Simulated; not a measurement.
# How long does r²SCAN take for C2H6SO?

The system is a periodic cell of composition C2H6SO. A relaxation of cell and atoms at the r²SCAN level (40 atoms, 4×4×2 k mesh) needed 3.0 min, on 8 threads of an Arm Neoverse V2.

Starting cell: 40 atoms, space group P2_1/c, edges of 5.276, 6.765 and 11.049 Å, angles of 90°, 95.1° and 90°, 9.82 Å³ per atom. Relaxations of cell and atoms, computed with an electronic-structure code. Settings: a 4×4×2 k mesh; no spin polarisation. Hardware for each run: 8 threads of an Arm Neoverse V2.

| Method | Basis | Relaxed volume (Å³/atom) | Gap (eV) | Wall time |
| --- | --- | --- | --- | --- |
| LDA | PAW, 420 eV | 8.72 | 3.84 | 2.8 min |
| PBE | PAW, 420 eV | 12.27 | 4.47 | 4.4 min |
| r²SCAN | PAW, 500 eV | 10.40 | 4.76 | 3.0 min |

No ratio to PBE is drawn for r²SCAN, since the runs differ in settings.

The r²SCAN run was launched with `dft run input.yaml --threads 8 --pin off --max-ram 22528MiB --backend cpu --events-out ev --progress --plain --runs-dir out`.

Each time is the wall time of a single run on a shared host, where other jobs can slow it. The program was a development build of December 2026, and later builds may differ in speed. Gaps are read on the k mesh, which can miss the band edges. Results belong to these settings; their convergence is not shown here.
